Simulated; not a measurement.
# SrCdBr4 at 2 levels of theory: results, times and hardware

The system is a crystal of composition SrCdBr4. A run at the r²SCAN level (6 atoms, 6×6×2 k mesh) needed 73 s, on 1 thread of an Intel Xeon at 2.5 GHz (Skylake/Cascade Lake), building on an earlier run.

Cell: 6 atoms, space group P3m1, edges of 4.152, 4.152 and 13.607 Å, angles of 90°, 90° and 120°, 33.86 Å³ per atom. Single points with analysis of states, computed with an electronic-structure code. Settings: a 6×6×2 k mesh; no spin polarisation; started from an earlier run. Each run used 1 thread of an Intel Xeon at 2.5 GHz (Skylake/Cascade Lake).

| Method | Basis | Gap (eV) | Wall time |
| --- | --- | --- | --- |
| PBE-D3(BJ) | PAW, 420 eV | 3.03 | 35 s |
| r²SCAN | PAW, 500 eV | 3.61 | 73 s |

No ratio is drawn from the two times, since the runs differ in settings.

The r²SCAN run was launched with `dft run input.yaml --threads 1 --pin off --max-ram 2560MiB --backend cpu --events-out ev --progress --plain --runs-dir out`.

Times are wall-clock times, each measured once on a host shared with other jobs, which makes it rough. The times of the program are those of a development build of December 2026. Gaps are read on the k mesh, which can miss the band edges. The results hold for the settings shown, and need not be converged.
